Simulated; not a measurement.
# C2H3ClFSi at 11 levels of theory: results, times and hardware

C2H3ClFSi (SMILES C=C[Si](F)Cl) has 8 atoms, and is taken here as neutral and with spin multiplicity 2. A run at the CCSD(T)/def2-TZVPP level (219 basis functions) took 3.7 min, on 4 threads of an Intel Xeon Platinum 8488C (Sapphire Rapids). Every run below took under five minutes.

Neighbour distances include: Si–Cl 2.05 Å, Si–F 1.60 Å, Si–C 1.85 Å, C–C 1.33 Å. Single points, run with an electronic-structure code. Settings: unrestricted. Hardware for each run: 4 threads of an Intel Xeon Platinum 8488C (Sapphire Rapids).

| Method | Basis | Energy (hartree) | Correlation energy (hartree) | Dipole (D) | Wall time | Notes |
| --- | --- | --- | --- | --- | --- | --- |
| LDA | def2-TZVPP (219 functions) | −923.69414 | – | – | 1.9 s |  |
| BLYP-D4 | def2-TZVPP (219 functions) | −927.67375 | – | – | 3.1 s |  |
| B97M-V | def2-TZVPP (219 functions) | −927.47521 | – | – | 11 s |  |
| r²SCAN-D4 | def2-TZVPP (219 functions) | −927.56339 | – | 2.11 | 6.5 s | also forces |
| HSE06-D4 | def2-TZVPP (219 functions) | −927.22113 | – | – | 6.0 s |  |
| LC-ωPBE | def2-TZVPP (219 functions) | −927.37013 | – | – | 5.5 s |  |
| PBE0-D4 | def2-TZVPP (219 functions) | −927.24416 | – | – | 4.4 s |  |
| PBE-QIDH | def2-TZVPP (219 functions) | −927.04374 | – | – | 10 s | 13 frozen orbitals |
| MP2 | def2-QZVPP (401 functions) | −926.46769 | −0.91698 | – | 42 s | 13 frozen orbitals |
| RPA@PBE | def2-TZVPP (219 functions) | −926.83628 | −1.37985 | – | 6.0 s | 13 frozen orbitals |
| CCSD(T) | def2-TZVPP (219 functions) | −926.44362 | −0.92325 | – | 3.7 min | 13 frozen orbitals |

No ratio to LDA/def2-TZVPP is drawn for the higher levels, because of different settings or searches for a lower state.

The CCSD(T)/def2-TZVPP run was launched with `dft run in.yaml --threads 4 --pin off --events-out ev --progress --plain --max-ram 10444MiB`.

Times are wall-clock times, each measured once on a shared host, where other jobs can slow it. The program was a development build of December 2026, and later builds may differ in speed. Unless noted, its times include a search for a lower state from other starts. Results belong to these settings; their convergence is not shown here.
